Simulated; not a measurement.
# How long does r²SCAN take for C6H7NO?

C6H7NO (SMILES C=Cc1ccn(O)c1) has 15 atoms, and is taken here as neutral and with spin multiplicity 1. A run at the r²SCAN-D4/def2-SVP level (147 basis functions) took 5.4 s, on 2 threads of an Intel Xeon at 2.5 GHz (Skylake/Cascade Lake). Every run below took under ten seconds.

Neighbour distances include: N–O 1.38 Å, C–N 1.35 to 1.36 Å, C–C 1.33 to 1.45 Å, O–H 0.97 Å. Single points, computed with an electronic-structure code. Hardware for each run: 2 threads of an Intel Xeon at 2.5 GHz (Skylake/Cascade Lake).
- r²SCAN-D4 (def2-SVP, 147 functions; no search from other starts): 5.4 s; energy −362.25798 hartree, HOMO–LUMO gap 4.16 eV
- HF (STO-3G, 47 functions): 0.90 s; energy −355.96528 hartree

No ratio is drawn from the two times, since the runs differ in settings.

The r²SCAN-D4/def2-SVP run was launched with `dft run input.yaml --threads 2 --pin off --max-ram 5220MiB --events-out events.jsonl --progress --plain --runs-dir runs`.

Times are wall-clock times, each measured once on a shared host, where other jobs can slow it. The times of the program are those of a development build of December 2026. Unless noted, its times include a search for a lower state from other starts. Results belong to these settings; their convergence is not shown here.
